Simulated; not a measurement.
# How long does CCSD(T) take for Ba2Te?

Ba2Te has 3 atoms, and is taken here as neutral and with spin multiplicity 1. A run at the CCSD(T)/def2-TZVPP level (130 basis functions) took 21 s, on 4 threads of an Arm Neoverse V1, building on an earlier run.

Neighbour distances: Ba–Ba 4.05 Å, Ba–Te 3.13 Å. Single points, computed with an electronic-structure code. Settings: no search from other starts; core potential; started from an earlier run. Each run used 4 threads of an Arm Neoverse V1.

| Method | Basis | Energy (hartree) | Correlation energy (hartree) | HOMO–LUMO gap (eV) | Dipole (D) | Wall time | Notes |
| --- | --- | --- | --- | --- | --- | --- | --- |
| PBE-D4 | def2-TZVP (130 functions) | −319.11656 | – | 0.87 | – | 1.9 s |  |
| r²SCAN-D4 | def2-TZVP (130 functions) | −319.20135 | – | 0.98 | 5.18 | 3.7 s | also forces |
| HF | def2-TZVP (130 functions) | −317.31680 | – | 3.55 | – | 0.85 s |  |
| B3LYP-D4 | def2-TZVP (130 functions) | −319.19438 | – | 1.42 | – | 2.2 s |  |
| HSE06-D4 | def2-TZVP (130 functions) | −319.08907 | – | 1.04 | – | 2.2 s |  |
| PBE0-D4 | def2-TZVP (130 functions) | −319.09141 | – | 1.64 | – | 2.0 s |  |
| MP2 | def2-TZVP (130 functions) | −318.11088 | −0.79406 | – | – | 1.4 s | 4 frozen orbitals |
| RPA@PBE | def2-TZVP (130 functions) | −318.40568 | −1.12160 | – | – | 3.4 s | 4 frozen orbitals |
| CCSD(T) | def2-TZVPP (130 functions) | −318.13472 | −0.81790 | – | – | 21 s | 4 frozen orbitals |

No ratio to PBE-D4/def2-TZVP is drawn for the higher levels, because of different settings or a start from an earlier run.

The CCSD(T)/def2-TZVPP run was launched with `dft run in.yaml --threads 4 --pin off --events-out ev --progress --plain --max-ram 3916MiB`.

Each time is the wall time of a single run on a host shared with other jobs, which makes it rough. The program was a development build of December 2026, and later builds may differ in speed. Results belong to these settings; their convergence is not shown here.
